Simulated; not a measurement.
# What PBE and HSE06 cost for La16CO24

The system is a supercell of composition La16CO24 with a charge of −1 per cell. A run at the HSE06 level (41 atoms, 1×1×1 shifted k mesh) needed 3.1 min, on 8 threads of an Intel Xeon Platinum 8488C (Sapphire Rapids), building on an earlier run.

Cell: 41 atoms, edges of 7.881, 7.881 and 12.376 Å, angles of 90°, 90° and 120°, 16.24 Å³ per atom. Single points with forces, run with an electronic-structure code. Settings: a 1×1×1 shifted k mesh; spin-polarised; total moment held. Each run used 8 threads of an Intel Xeon Platinum 8488C (Sapphire Rapids).
- PBE (plane waves to 550 eV with PAW (an earlier set)): 13 s; gap 0.68 eV, largest force 0.030 eV/Å, net moment 1.00 μB
- r²SCAN (plane waves to 500 eV with PAW (an earlier set)): 19 s; gap 1.11 eV, largest force 0.094 eV/Å, net moment 1.00 μB
- HSE06 (plane waves to 420 eV with PAW (an earlier set); started from an earlier run; also populations, field gradients and analysis of states): 3.1 min; gap 1.81 eV, largest force 0.312 eV/Å, net moment 1.00 μB

No ratio to PBE is drawn for r²SCAN or HSE06, since the runs differ in settings.

The HSE06 run was launched with `dft run input.yaml --threads 8 --pin off --max-ram 18841MiB --backend cpu --events-out ev --progress --plain --runs-dir out`.

Times are wall-clock times, each measured once on a shared host, where other jobs can slow it. The times of the program are those of a development build of December 2026. With spin, its times can include a search for a lower state. Gaps lie between the cell's highest filled and lowest empty level on the k mesh. The 1×1×1 mesh is coarse, and a denser one would cost more. The results hold for the settings shown, and need not be converged.
